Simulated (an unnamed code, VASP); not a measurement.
# How long does HSE06 take for Al16SiN14?

The system is a supercell of composition Al16SiN14 with a charge of +2 per cell. A run at the HSE06 level (31 atoms, 1×1×1 shifted k mesh) finished in 6.3 s in the unnamed code, on 8 threads of an Intel Xeon 6975P-C (Granite Rapids), building on an earlier run.

Cell: 31 atoms, edges of 6.260, 6.260 and 10.035 Å, angles of 90°, 90° and 120°, 10.98 Å³ per atom. Single points with forces, run with the unnamed code. Settings: a 1×1×1 shifted k mesh; no spin polarisation. Each one ran with 8 threads of an Intel Xeon 6975P-C (Granite Rapids).
- PBE (plane waves to 550 eV with PAW (an earlier set)): 1.4 s; gap 1.29 eV, largest force 0.028 eV/Å
- r²SCAN (plane waves to 500 eV with PAW (an earlier set)): 1.7 s; gap 1.50 eV, largest force 0.229 eV/Å
- HSE06 (plane waves to 420 eV with PAW (an earlier set); started from an earlier run; also populations and analysis of states): 6.3 s; gap 2.16 eV, largest force 0.301 eV/Å

No ratio to PBE is drawn for r²SCAN or HSE06, since the runs differ in settings. At one k point in this cell, the results of HSE06 may be off.

The cell is the same as above. Single points with forces and stress, run with VASP 6.6.1. Settings: no spin polarisation.
- PBE (plane waves to 520 eV with PAW (Al, N, Si); 1×1×1 mesh): largest force 2.408 eV/Å
- r²SCAN (plane waves to 580 eV with PAW (Al, N, Si); 1×1×1 shifted mesh; symmetry off; also fields on a grid): largest force 0.235 eV/Å
- HSE06 (plane waves to 520 eV with PAW (Al, N, Si); 1×1×1 shifted mesh; PRECFOCK = Fast; symmetry off; also fields on a grid): largest force 0.312 eV/Å

The HSE06 (unnamed code) run was launched with `dft run input.yaml --threads 8 --pin off --max-ram 18841MiB --backend cpu --events-out ev --progress --plain --runs-dir out`.

Each time is the wall time of a single run on a shared host, where other jobs can slow it. The times of the unnamed code are those of a development build of December 2026. Gaps lie between the cell's highest filled and lowest empty level on the k mesh. The 1×1×1 mesh is coarse, and a denser one would cost more. Results belong to these settings; their convergence is not shown here.
